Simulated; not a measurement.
The cost of calculations on BN3H7Cl

BN3H7Cl has 12 atoms, and is taken here as neutral and with spin multiplicity 1. A geometry optimisation at the B3LYP/def2-SVP level (109 basis functions) finished in 17 s, on 4 threads of an Arm Neoverse V2. Every run below took under five minutes.

Neighbour distances at the start: B–Cl 1.85 Å, B–N 1.41 Å, N–H 1.01 to 1.04 Å. No bond of normal length joins BN2H4Cl and NH3, which come within 2.57 Å. Geometry optimisation, run with an electronic-structure code. Settings: def2-SVP (109 functions). B3LYP took 17 s on 4 threads of an Arm Neoverse V2. Result: energy −653.38436 hartree, dipole 1.52 D.

Neighbour distances at the start: B–Cl 1.84 Å, B–N 1.41 Å, N–H 1.01 to 1.04 Å. No bond of normal length joins BN2H4Cl and NH3, which come within 2.57 Å. Geometry optimisation, run with an electronic-structure code. Settings: 6-31G* (93 functions). r²SCAN took 99 s on 2 threads of an Arm Neoverse V1. Result: energy −653.47794 hartree, dipole 4.20 D.

The B3LYP/def2-SVP run was launched with:
    dft run input.yaml --threads 4 --pin off --max-ram 5120MiB --backend cpu --events-out ev --progress --plain --runs-dir out

Times are wall-clock times, each measured once on a shared host, where other jobs can slow it. The program was a development build of December 2026, and later builds may differ in speed. Unless noted, its times include a search for a lower state from other starts. The results hold for the settings shown, and need not be converged.
